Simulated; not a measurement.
What PBE and CCSD(T) cost for CHBF

CHBF has 4 atoms, and is taken here as neutral and with spin multiplicity 2. A run at the CCSD(T)/def2-TZVPP level (107 basis functions) finished in 19 s, on 2 threads of an Intel Xeon Platinum 8488C (Sapphire Rapids). Every run below took under five minutes.

Neighbour distances: C–F 1.27 Å, B–C 1.34 Å, B–H 1.17 Å. Single points, run with an electronic-structure code. Settings: def2-TZVPP (107 functions); unrestricted. Each run used 2 threads of an Intel Xeon Platinum 8488C (Sapphire Rapids).

Method     Energy (hartree)  Correlation energy (hartree)  Wall time  Notes
PBE-D4     −163.12948        –                             20 s
r²SCAN-D4  −163.23081        –                             11 s
B3LYP-D4   −163.32219        –                             30 s
PBE0-D4    −163.13273        –                             30 s
ωB97M-V    −163.26102        –                             1.8 min
CCSD(T)    −163.00191        −0.50407                      19 s       3 frozen orbitals

No ratio to PBE-D4 is drawn for the higher levels, because of different settings or searches for a lower state.

The CCSD(T) run was launched with:
    dft run in.yaml --threads 2 --pin off --events-out ev --progress --plain --max-ram 4352MiB

Times are wall-clock times, each measured once on a host shared with other jobs, which makes it rough. The times of the program are those of a development build of December 2026. Unless noted, its times include a search for a lower state from other starts. Results belong to these settings; their convergence is not shown here.
